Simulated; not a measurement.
KScSe2: results and run times by method

The system is a crystal of composition KScSe2. A run at the r²SCAN level (8 atoms, 6×4×4 k mesh) needed 37 s, on 2 threads of an Arm Neoverse V2. Every run below took under five minutes.

Cell: 8 atoms, space group Pmmn, edges of 3.914, 5.906 and 9.100 Å, angles of 90°, 26.29 Å³ per atom. Single points with forces, stress and bands on a path, computed with an electronic-structure code. Settings: a 6×4×4 k mesh; no spin polarisation. Hardware for each run: 2 threads of an Arm Neoverse V2.

Method  Basis        Gap (eV)  Pressure (GPa)  Largest force (eV/Å)  Wall time
PBE     PAW, 420 eV  1.34      0.7             0.035                 18 s
r²SCAN  PAW, 500 eV  1.70      0.0             0.001                 37 s

No cost ratio is given, since the runs differ in settings.

Starting cell: 8 atoms, space group Pmmn, edges of 3.871, 5.811 and 9.030 Å, angles of 90°, 25.39 Å³ per atom. Relaxation of cell and atoms, computed with an electronic-structure code. Further output: fields on a grid. Settings: plane waves to 500 eV with PAW; a 6×4×4 k mesh; no spin polarisation. r²SCAN+rVV10 took 91 s on 4 threads of an Arm Neoverse V1. Result: relaxed volume 25.82 Å³/atom, gap 1.64 eV.

The r²SCAN run was launched with:
    dft run input.yaml --threads 2 --pin off --max-ram 3686MiB --backend cpu --events-out ev --progress --plain --runs-dir out

Times are wall-clock times, each measured once on a shared host, where other jobs can slow it. The times of the program are those of a development build of December 2026. Gaps are read on the k mesh, which can miss the band edges. The results hold for the settings shown, and need not be converged.
